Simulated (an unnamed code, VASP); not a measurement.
# How long does r²SCAN take for NaGeBr3?

The system is a crystal of composition NaGeBr3. A relaxation of cell and atoms at the r²SCAN+rVV10 level (10 atoms, 4×4×4 k mesh) finished in 42 min in VASP, with 1 MPI rank on an Intel Xeon.

Starting cell: 10 atoms, space group Pm-3m, edges of 7.628 Å, angles of 60°, 31.38 Å³ per atom. Relaxation of cell and atoms, run with VASP 6.6.1. Settings: plane waves to 550 eV with PAW (Br, Ge_d, Na_pv); a 4×4×4 k mesh; no spin polarisation. r²SCAN+rVV10 took 42 min with 1 MPI rank on an Intel Xeon. Result: relaxed volume 31.73 Å³/atom, gap 0.34 eV.

The time of r²SCAN+rVV10 includes a first relaxation with PBE, which took 8.3 min.

Starting cell: 10 atoms, space group Fm-3m, edges of 7.467 Å, angles of 60°, 29.44 Å³ per atom. Relaxation of cell and atoms, computed with the unnamed code. Settings: plane waves to 420 eV with PAW; a 4×4×4 k mesh; no spin polarisation. PBEsol result: relaxed volume 31.38 Å³/atom, gap 0.13 eV.

Each step of the r²SCAN+rVV10 run was launched with `mpirun -np 1 vasp_std > vasp.out`.

Each time is the wall time of a single run on a host shared with other jobs, which makes it rough. The unnamed code was a development build of December 2026. Gaps are read on the k mesh, which can miss the band edges. Results belong to these settings; their convergence is not shown here.
